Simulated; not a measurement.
# The cost of calculations on CH6AsCu

CH6AsCu has 9 atoms, and is taken here as neutral and with spin multiplicity 1. A run at the CCSD(T)/def2-TZVP level (160 basis functions) finished in 14 s, on 4 threads of an Intel Xeon Platinum 8581C (Emerald Rapids), building on an earlier run. Every run below took under a minute.

Neighbour distances: Cu–As 2.35 Å, Cu–C 1.93 Å, As–H 1.52 Å, C–H 1.10 Å. Single points, computed with an electronic-structure code. Settings: def2-TZVP (160 functions); no search from other starts; started from an earlier run. Each one ran with 4 threads of an Intel Xeon Platinum 8581C (Emerald Rapids).

| Method | Energy (hartree) | Correlation energy (hartree) | HOMO–LUMO gap (eV) | Dipole (D) | Wall time | Notes |
| --- | --- | --- | --- | --- | --- | --- |
| PBE-D4 | −3917.48664 | – | 3.49 | – | 0.75 s |  |
| revPBE-D4 | −3917.85312 | – | 3.47 | – | 0.80 s |  |
| B97M-V | −3917.37009 | – | 3.62 | – | 2.8 s |  |
| r²SCAN-D4 | −3918.07384 | – | 3.71 | 4.91 | 1.6 s | also forces |
| HF | −3914.46782 | – | 9.88 | – | 0.85 s |  |
| CAM-B3LYP-D4 | −3918.32251 | – | 7.52 | – | 1.4 s |  |
| PBE0-D4 | −3917.55051 | – | 5.27 | – | 1.4 s |  |
| ωB97X-V | −3917.73647 | – | 9.44 | – | 3.0 s |  |
| RPA@PBE | −3915.71372 | −1.32792 | – | – | 1.7 s | 19 frozen orbitals |
| CCSD(T) | −3915.39327 | −0.92540 | – | – | 14 s | 19 frozen orbitals |

No ratio to PBE-D4 is drawn for the higher levels, because of different settings or a start from an earlier run.

The CCSD(T) run was launched with `dft run in.yaml --threads 4 --pin off --events-out ev --progress --plain --max-ram 3916MiB`.

Times are wall-clock times, each measured once on a shared host, where other jobs can slow it. The times of the program are those of a development build of December 2026. The results hold for the settings shown, and need not be converged.
